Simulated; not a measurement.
The cost of calculations on CHOS

CHOS (SMILES [O]C=S) has 4 atoms, and is taken here as neutral and with spin multiplicity 2. A run at the CCSD(T)/def2-TZVPP level (118 basis functions) took 29 s, on 2 threads of an Arm Neoverse V1. Every run below took under a minute.

Neighbour distances: C–S 1.75 Å, C–O 1.20 Å, C–H 1.11 Å. Single points, computed with an electronic-structure code. Settings: def2-TZVPP (118 functions); unrestricted. Each one ran with 2 threads of an Arm Neoverse V1.

Method     Energy (hartree)  Correlation energy (hartree)  Wall time  Notes
PBE-D4     −511.84006        –                             3.6 s
r²SCAN-D4  −512.04531        –                             7.0 s
B3LYP-D4   −512.15148        –                             3.4 s
PBE0-D4    −511.86508        –                             3.8 s
ωB97M-V    −512.07017        –                             19 s
CCSD(T)    −511.44117        −0.57443                      29 s       7 frozen orbitals

No ratio to PBE-D4 is drawn for the higher levels, because of different settings or searches for a lower state.

The CCSD(T) run was launched with:
    dft run in.yaml --threads 2 --pin off --events-out ev --progress --plain --max-ram 4352MiB

Each time is the wall time of a single run on a host shared with other jobs, which makes it rough. The program was a development build of December 2026, and later builds may differ in speed. Unless noted, its times include a search for a lower state from other starts. The results hold for the settings shown, and need not be converged.
